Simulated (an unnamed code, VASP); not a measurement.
# What PBE and HSE06 cost for MgZr7O15

The system is a supercell of composition MgZr7O15 with a charge of −1 per cell. A run at the HSE06 level (23 atoms, 1×1×1 shifted k mesh) needed 19 s in the unnamed code, on 8 threads of an Intel Xeon 6975P-C (Granite Rapids), building on an earlier run.

Cell: 23 atoms, edges of 7.511, 6.818 and 7.376 Å, angles of 63.8°, 65.7° and 61.7°, 12.54 Å³ per atom. Single points with forces, run with the unnamed code. Settings: a 1×1×1 shifted k mesh; spin-polarised; total moment held. Each run used 8 threads of an Intel Xeon 6975P-C (Granite Rapids).
- PBE (plane waves to 550 eV with PAW (an earlier set)): 2.3 s; gap 1.04 eV, largest force 0.024 eV/Å, net moment 1.00 μB
- r²SCAN (plane waves to 500 eV with PAW (an earlier set)): 5.2 s; gap 1.39 eV, largest force 0.106 eV/Å, net moment 1.00 μB
- HSE06 (plane waves to 420 eV with PAW (an earlier set); started from an earlier run; also populations, field gradients and analysis of states): 19 s; gap 2.01 eV, largest force 0.280 eV/Å, net moment 1.00 μB

No ratio to PBE is drawn for r²SCAN or HSE06, since the runs differ in settings. At one k point in this cell, the results of HSE06 may be off.

The cell is the same as above. Single point with forces, stress and populations, run with VASP 6.6.1. Settings: plane waves to 580 eV with PAW (Mg, O, Zr_sv); a 1×1×1 shifted k mesh; spin-polarised; symmetry off; total moment held. r²SCAN result: largest force 0.147 eV/Å, net moment 1.00 μB.

The HSE06 run was launched with `dft run input.yaml --threads 8 --pin off --max-ram 18841MiB --backend cpu --events-out ev --progress --plain --runs-dir out`.

Each time is the wall time of a single run on a host shared with other jobs, which makes it rough. The times of the unnamed code are those of a development build of December 2026. With spin, its times can include a search for a lower state. Gaps lie between the cell's highest filled and lowest empty level on the k mesh. The 1×1×1 mesh is coarse, and a denser one would cost more. The results hold for the settings shown, and need not be converged.
